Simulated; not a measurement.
# YRh3 at 3 levels of theory: results, times and hardware

The system is a crystal of composition YRh3. A run at the r²SCAN level (4 atoms, 8×8×8 k mesh) finished in 7.8 s, on 2 threads of an Arm Neoverse V1.

Cell: 4 atoms, space group Pm-3m, edges of 4.044 Å, angles of 90°, 16.54 Å³ per atom. Single points with forces, stress and populations, computed with an electronic-structure code. Settings: an 8×8×8 k mesh; no spin polarisation. Each one ran with 2 threads of an Arm Neoverse V1.
- LDA (plane waves to 420 eV with PAW): 3.0 s; no gap, pressure −12.0 GPa
- PBEsol (plane waves to 420 eV with PAW): 3.0 s; no gap, pressure −7.5 GPa
- r²SCAN (plane waves to 500 eV with PAW; also fields on a grid): 7.8 s; no gap, pressure −3.6 GPa

No ratio to LDA is drawn for r²SCAN, since the runs differ in settings.

Starting cell: 4 atoms, space group Pm-3m, edges of 4.137 Å, angles of 90°, 17.69 Å³ per atom. Relaxation of cell and atoms, computed with an electronic-structure code. Settings: plane waves to 500 eV with PAW; a 6×6×6 k mesh; no spin polarisation. r²SCAN took 35 s on 1 thread of an Arm Neoverse V1. Result: relaxed volume 16.18 Å³/atom, no gap.

The r²SCAN (single point) run was launched with `dft run input.yaml --threads 2 --pin off --max-ram 2662MiB --backend cpu --events-out ev --progress --plain --runs-dir out`.

Times are wall-clock times, each measured once on a host shared with other jobs, which makes it rough. The program was a development build of December 2026, and later builds may differ in speed. Results belong to these settings; their convergence is not shown here.
